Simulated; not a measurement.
What HF and r²SCAN cost for C6H4NOP

C6H4NOP (SMILES N#Cc1cccc(O)p1) has 13 atoms, and is taken here as neutral and with spin multiplicity 1. A run at the r²SCAN-D4/def2-SVP level (150 basis functions) needed 6.0 s, on 2 threads of an Intel Xeon at 2.5 GHz (Skylake/Cascade Lake). Every run below took under ten seconds.

Neighbour distances include: C–P 1.75 Å, C–O 1.36 Å, C–N 1.15 Å, C–C 1.38 to 1.41 Å. Single points, computed with an electronic-structure code. Hardware for each run: 2 threads of an Intel Xeon at 2.5 GHz (Skylake/Cascade Lake).

Method     Basis                     Energy (hartree)  HOMO–LUMO gap (eV)  Wall time  Notes
r²SCAN-D4  def2-SVP (150 functions)  −701.74656        3.41                6.0 s      no search from other starts
HF         STO-3G (53 functions)     −691.19813        –                   1.0 s

No cost ratio is given, since the runs differ in settings.

The r²SCAN-D4/def2-SVP run was launched with:
    dft run input.yaml --threads 2 --pin off --max-ram 5220MiB --events-out events.jsonl --progress --plain --runs-dir runs

Each time is the wall time of a single run on a shared host, where other jobs can slow it. The times of the program are those of a development build of December 2026. Unless noted, its times include a search for a lower state from other starts. The results hold for the settings shown, and need not be converged.
